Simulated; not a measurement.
Si2NH7S2 at 3 levels of theory: results, times and hardware

Si2NH7S2 (SMILES S[SiH2]N[SiH2]S) has 12 atoms, and is taken here as neutral and with spin multiplicity 1. A run at the CCSD(T)/def2-SVP level (121 basis functions) finished in 15 s, on 2 threads of an Arm Neoverse V1. Every run below took under a minute.

Neighbour distances include: Si–S 2.16 to 2.17 Å, Si–N 1.74 to 1.75 Å, S–H 1.35 Å, Si–H 1.49 Å. Single points, run with an electronic-structure code. Hardware for each run: 2 threads of an Arm Neoverse V1.

Method   Basis                       Energy (hartree)  Correlation energy (hartree)  Wall time  Notes
MP2      def2-TZVPP (297 functions)  −1432.46182       −0.81313                      12 s       21 frozen orbitals
CCSD(T)  def2-SVP (121 functions)    −1431.80813       −0.71704                      15 s       21 frozen orbitals

No cost ratio is given, since the runs differ in settings.

Another geometry was used too. Neighbour distances include: Si–S 2.14 to 2.15 Å, Si–N 1.72 to 1.73 Å, S–H 1.32 Å, Si–H 1.46 Å. Single point, computed with an electronic-structure code. Settings: def2-SVP (121 functions); no search from other starts. r²SCAN-D4 took 3.6 s on 2 threads of an Arm Neoverse V1. Result: energy −1433.81473 hartree, HOMO–LUMO gap 5.48 eV.

The CCSD(T)/def2-SVP run was launched with:
    dft run input.yaml --threads 2 --pin off --max-ram 5220MiB --events-out events.jsonl --progress --plain --runs-dir runs

Each time is the wall time of a single run on a shared host, where other jobs can slow it. The times of the program are those of a development build of December 2026. Unless noted, its times include a search for a lower state from other starts. Results belong to these settings; their convergence is not shown here.
